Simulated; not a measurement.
# What HF and r²SCAN cost for TiBr2Cl2

TiBr2Cl2 has 5 atoms, and is taken here as neutral and with spin multiplicity 1. A run at the r²SCAN-D4/def2-SVP level (131 basis functions) finished in 53 s, on 2 threads of an AMD EPYC 7R43 (Zen 3). Every run below took under a minute.

Neighbour distances: Ti–Br 3.20 Å, Cl–Cl 2.02 Å. No bond of normal length joins TiBr2 and Cl2, which come within 3.36 Å. Single points, computed with an electronic-structure code. Hardware for each run: 2 threads of an AMD EPYC 7R43 (Zen 3).
- r²SCAN-D4 (def2-SVP, 131 functions; no search from other starts): 53 s; energy −6916.91517 hartree
- HF (STO-3G, 72 functions): 4.2 s; energy −6838.02188 hartree

No ratio is drawn from the two times, since the runs differ in settings.

The r²SCAN-D4/def2-SVP run was launched with `dft run input.yaml --threads 2 --pin off --max-ram 6090MiB --events-out events.jsonl --progress --plain --runs-dir runs`.

Times are wall-clock times, each measured once on a host shared with other jobs, which makes it rough. The program was a development build of December 2026, and later builds may differ in speed. Unless noted, its times include a search for a lower state from other starts. Results belong to these settings; their convergence is not shown here.
